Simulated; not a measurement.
# Timings for Cu16B: LDA, r²SCAN and more

The system is a supercell of composition Cu16B. A run at the r²SCAN level (17 atoms, 4×4×4 k mesh) took 15 s, on 8 threads of an AMD EPYC 9R45 (Zen 5). Every run below took under a minute.

Cell: 17 atoms, edges of 6.288 Å, angles of 109.5°, 11.26 Å³ per atom. Single points with forces, computed with an electronic-structure code. Settings: a 4×4×4 k mesh; no spin polarisation. Hardware for each run: 8 threads of an AMD EPYC 9R45 (Zen 5).

| Method | Basis | Gap (eV) | Largest force (eV/Å) | Wall time |
| --- | --- | --- | --- | --- |
| LDA | PAW (an earlier set), 420 eV | none | 0.020 | 6.9 s |
| PBEsol | PAW (an earlier set), 420 eV | none | 0.017 | 6.9 s |
| r²SCAN | PAW (an earlier set), 500 eV | none | 0.019 | 15 s |

No ratio to LDA is drawn for r²SCAN, since the runs differ in settings.

The r²SCAN run was launched with `dft run input.yaml --threads 8 --pin off --max-ram 18841MiB --backend cpu --events-out ev --progress --plain --runs-dir out`.

Each time is the wall time of a single run on a shared host, where other jobs can slow it. The times of the program are those of a development build of December 2026. Results belong to these settings; their convergence is not shown here.
